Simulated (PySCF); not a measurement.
# The cost of calculations on C6H5Cl

C6H5Cl (SMILES C#CC1C2C(Cl)C12) has 12 atoms, and is taken here as neutral and with spin multiplicity 1. A run at the PBE0/def2-SVP level (127 basis functions) needed 4.9 s in PySCF, on 1 thread of an Arm Neoverse V2. Every run below took under a minute.

Neighbour distances: C–Cl 1.78 Å, C–C 1.20 to 1.51 Å, C–H 1.05 to 1.09 Å. NMR calculation with field gradients, run with PySCF 2.14.0 (with in-house routines). Settings: pcSseg-1 (151 functions); density fitting; continuum solvent, dichloromethane. WP04 took 13 s on 1 thread of an Arm Neoverse V2. Result: mean C shielding 126.1 ppm, mean H shielding 29.11 ppm, HOMO–LUMO gap 7.25 eV.

The geometry is the same as above. Single point, run with PySCF 2.14.0 (with in-house routines). Settings: def2-SVP (127 functions); density fitting; continuum solvent, dichloromethane. PBE0 took 4.9 s on 1 thread of an Arm Neoverse V2. Result: energy −690.96187 hartree, HOMO–LUMO gap 8.35 eV, dipole 2.89 D.

Times are wall-clock times, each measured once on a shared host, where other jobs can slow it. The results hold for the settings shown, and need not be converged.
